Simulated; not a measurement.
# The cost of calculations on BBr3

BBr3 has 4 atoms, and is taken here with a charge of +1 and with spin multiplicity 2. A run at the CCSD(T)/cc-pVDZ level (95 basis functions) took 3.5 min, on 1 thread of an Arm Neoverse V1. Every run below took under ten minutes.

Neighbour distances: B–Br 1.90 Å. Single points, run with an electronic-structure code. Settings: cc-pVDZ (95 functions); unrestricted. Hardware for each run: 1 thread of an Arm Neoverse V1.

| Method | Energy (hartree) | Correlation energy (hartree) | Wall time | Notes |
| --- | --- | --- | --- | --- |
| PBE | −7745.78535 | – | 79 s |  |
| SVWN5 | −7736.06832 | – | 37 s |  |
| r²SCAN | −7746.91192 | – | 3.6 min |  |
| HF | −7741.56937 | – | 90 s |  |
| HSE06 | −7746.05175 | – | 2.6 min |  |
| PBE0 | −7746.03862 | – | 34 s |  |
| ωB97M-V | −7746.51456 | – | 5.2 min |  |
| B2PLYP | −7745.64989 | – | 68 s | 28 frozen orbitals |
| MP2 | −7742.01862 | −0.44925 | 2.5 min | 28 frozen orbitals |
| RPA@PBE | −7742.27272 | −0.76093 | 1.8 min | 28 frozen orbitals |
| CCSD(T) | −7742.07454 | −0.50517 | 3.5 min | 28 frozen orbitals |

No ratio to PBE is drawn for the higher levels, because of different settings or searches for a lower state. MP2 gives 89 % of the correlation energy of CCSD(T). The T1 diagnostic reaches 0.057, so coupled cluster is less dependable here than usual.

The CCSD(T) run was launched with `dft run run.yaml --threads 1 --pin off --max-ram 3480MiB --events-out events.jsonl --progress --plain --runs-dir runs`.

Each time is the wall time of a single run on a shared host, where other jobs can slow it. The program was a development build of December 2026, and later builds may differ in speed. Unless noted, its times include a search for a lower state from other starts. The results hold for the settings shown, and need not be converged.
